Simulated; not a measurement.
# Ta3Au2AsO13 at 2 levels of theory: results, times and hardware

The system is a crystal of composition Ta3Au2AsO13. A run at the r²SCAN level (19 atoms, 8×8×4 k mesh) took 5.9 min, on 1 thread of an Intel Xeon Platinum 8488C (Sapphire Rapids).

Cell: 19 atoms, space group Cm, edges of 6.718, 6.718 and 10.986 Å, angles of 102.9°, 102.9° and 33.6°, 14.05 Å³ per atom. Single points with forces and stress, computed with an electronic-structure code. Settings: an 8×8×4 k mesh; no spin polarisation. Each run used 1 thread of an Intel Xeon Platinum 8488C (Sapphire Rapids).

| Method | Basis | Gap (eV) | Pressure (GPa) | Largest force (eV/Å) | Wall time | Notes |
| --- | --- | --- | --- | --- | --- | --- |
| PBE | PAW, 420 eV | none | 0.0 | 0.004 | 15 min | also bands on a path, DOS, populations and fields on a grid |
| r²SCAN | PAW, 500 eV | none | −5.5 | 0.532 | 5.9 min |  |

No ratio is drawn from the two times, since the runs differ in settings.

The r²SCAN run was launched with `dft run input.yaml --threads 1 --pin off --max-ram 2816MiB --backend cpu --events-out ev --progress --plain --runs-dir out`.

Each time is the wall time of a single run on a shared host, where other jobs can slow it. The times of the program are those of a development build of December 2026. Results belong to these settings; their convergence is not shown here.
